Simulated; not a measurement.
C5H5BF3N: results and run times by method

C5H5BF3N (SMILES Bc1c[nH]c(C(F)(F)F)c1) has 15 atoms, and is taken here as neutral and with spin multiplicity 1. A run at the r²SCAN-D4/def2-SVP level (165 basis functions) finished in 6.9 s, on 2 threads of an Intel Xeon at 2.5 GHz (Skylake/Cascade Lake). Every run below took under ten seconds.

Neighbour distances include: C–F 1.34 to 1.35 Å, C–N 1.34 to 1.37 Å, C–C 1.37 to 1.48 Å, B–C 1.53 Å. Single points, computed with an electronic-structure code. Hardware for each run: 2 threads of an Intel Xeon at 2.5 GHz (Skylake/Cascade Lake).

Method     Basis                     Energy (hartree)  HOMO–LUMO gap (eV)  Wall time  Notes
r²SCAN-D4  def2-SVP (165 functions)  −571.95551        4.21                6.9 s      no search from other starts
HF         STO-3G (55 functions)     −562.14649        –                   1.3 s

No cost ratio is given, since the runs differ in settings.

The r²SCAN-D4/def2-SVP run was launched with:
    dft run input.yaml --threads 2 --pin off --max-ram 5220MiB --events-out events.jsonl --progress --plain --runs-dir runs

Times are wall-clock times, each measured once on a host shared with other jobs, which makes it rough. The times of the program are those of a development build of December 2026. Unless noted, its times include a search for a lower state from other starts. The results hold for the settings shown, and need not be converged.
